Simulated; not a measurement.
# Timings for C3H13InO4Si: PBE, CCSD(T) and more

C3H13InO4Si has 22 atoms, and is taken here as neutral and with spin multiplicity 1. A run at the CCSD(T)/def2-TZVPP level finished in 66 s, on one NVIDIA H100 GPU and 4 threads of an AMD EPYC 7R13 (Zen 3). Every run below took under five minutes.

Neighbour distances include: In–O 2.32 Å, In–C 2.14 to 2.44 Å, Si–O 1.59 to 1.72 Å, O–H 0.96 Å. No bond of normal length joins C3H12InO4Si and H, which come within 1.28 Å. The geometry comes from a search for a transition state. Single points, run with an electronic-structure code. Settings: def2-TZVPP; core potential. Hardware for each run: one NVIDIA H100 GPU and 4 threads of an AMD EPYC 7R13 (Zen 3).

| Method | Energy (hartree) | Dipole (D) | Wall time | Notes |
| --- | --- | --- | --- | --- |
| PBE-D4 | −902.43163 | 1.54 | 4.6 s | also forces |
| r²SCAN-D4 | −902.89443 | 1.57 | 6.1 s | also forces |
| B3LYP-D4 | −903.18384 | 1.63 | 6.8 s | also forces |
| PBE0-D4 | −902.47644 | 1.59 | 5.4 s | also forces |
| ωB97M-V | −902.82336 | 1.56 | 6.7 s | also forces |
| B2PLYP | −902.41534 | – | 5.0 s |  |
| MP2 | −901.08804 | – | 4.1 s |  |
| CCSD(T) | −901.20194 | – | 66 s |  |

No ratio to PBE-D4 is drawn for the higher levels, because of different settings or a GPU on a shared host.

Times are wall-clock times, each measured once on a shared host, where other jobs can slow it. Other jobs may have used the GPU too. The times of the program are those of a development build of December 2026. Unless noted, its times include a search for a lower state from other starts. Results belong to these settings; their convergence is not shown here.
